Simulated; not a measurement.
# C3HF2 at 4 levels of theory: results, times and hardware

C3HF2 (SMILES [C-]#CC(F)F) has 6 atoms, and is taken here with a charge of −1 and with spin multiplicity 1. A run at the CCSD(T)/def2-SVPD level (114 basis functions) finished in 14 s, on 2 threads of an Arm Neoverse V1. Every run below took under a minute.

Neighbour distances: C–F 1.40 Å, C–C 1.25 to 1.43 Å, C–H 1.10 Å. Single points, run with an electronic-structure code. Hardware for each run: 2 threads of an Arm Neoverse V1.
- PBE0 (def2-TZVPD, 200 functions; also forces): 4.2 s; energy −314.33627 hartree, HOMO–LUMO gap 5.80 eV
- MP2 (def2-TZVPPD, 208 functions; 5 frozen orbitals): 3.9 s; energy −314.07457 hartree, correlation energy −0.97023 hartree
- CCSD(T) (def2-SVPD, 114 functions; 5 frozen orbitals): 14 s; energy −313.57514 hartree, correlation energy −0.83670 hartree

No ratio to PBE0/def2-TZVPD is drawn for MP2/def2-TZVPPD or CCSD(T)/def2-SVPD, since the runs differ in settings.

Another geometry was used too. Neighbour distances: C–F 1.42 Å, C–C 1.23 to 1.43 Å, C–H 1.11 Å. Single point, computed with an electronic-structure code. Settings: def2-SVPD (114 functions); no search from other starts. r²SCAN-D4 took 1.4 s on 2 threads of an Arm Neoverse V1. Result: energy −314.15745 hartree.

The CCSD(T)/def2-SVPD run was launched with `dft run input.yaml --threads 2 --pin off --max-ram 4350MiB --events-out events.jsonl --progress --plain --runs-dir runs`.

Each time is the wall time of a single run on a shared host, where other jobs can slow it. The program was a development build of December 2026, and later builds may differ in speed. Unless noted, its times include a search for a lower state from other starts. The results hold for the settings shown, and need not be converged.
